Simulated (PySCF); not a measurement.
# C4HNO: results and run times by method

C4HNO (SMILES N#CC#CC=O) has 7 atoms, and is taken here as neutral and with spin multiplicity 1. An NMR calculation at the PBE0/pcSseg-1 level (107 basis functions) took 4.0 s in PySCF, on 1 thread of an AMD EPYC 9R45 (Zen 5). Every run below took under ten seconds.

Neighbour distances: C–O 1.20 Å, C–N 1.15 Å, C–C 1.21 to 1.43 Å, C–H 1.11 Å. NMR calculations with field gradients, computed with PySCF 2.14.0 (with in-house routines). Settings: pcSseg-1 (107 functions); density fitting. Each one ran with 1 thread of an AMD EPYC 9R45 (Zen 5).

| Method | Mean C shielding (ppm) | Mean H shielding (ppm) | HOMO–LUMO gap (eV) | Wall time | Notes |
| --- | --- | --- | --- | --- | --- |
| PBE | 74.4 | 21.75 | 2.75 | 6.4 s | also a triplet excitation |
| PBE0 | 76.2 | 22.13 | 5.44 | 4.0 s |  |

No ratio is drawn from the two times, since the runs differ in settings.

Times are wall-clock times, each measured once on a shared host, where other jobs can slow it. Results belong to these settings; their convergence is not shown here.
